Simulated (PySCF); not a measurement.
The cost of calculations on C7H17AsOSi

C7H17AsOSi (SMILES C[Si](C)(C)OC1CC[AsH]C1) has 27 atoms, and is taken here as neutral and with spin multiplicity 1. An NMR calculation at the PBE0/pcSseg-1 level (286 basis functions) finished in 4.5 min in PySCF, on 1 thread of an Intel Xeon at 2.5 GHz.

Neighbour distances include: C–As 1.99 to 2.00 Å, Si–O 1.68 Å, Si–C 1.87 to 1.88 Å, C–O 1.41 Å. NMR calculations, computed with PySCF 2.14.0 (with in-house routines). Settings: pcSseg-1 (286 functions); density fitting. Each run used 1 thread of an Intel Xeon at 2.5 GHz.

Method    Mean C shielding (ppm)  Mean H shielding (ppm)  HOMO–LUMO gap (eV)  Wall time  Notes
PBE0      160.6                   30.17                   7.37                4.5 min    also field gradients
mPW1PW91  159.7                   30.23                   7.43                4.4 min

No cost ratio is given, since the runs differ in settings.

Each time is the wall time of a single run on a host shared with other jobs, which makes it rough. The results hold for the settings shown, and need not be converged.
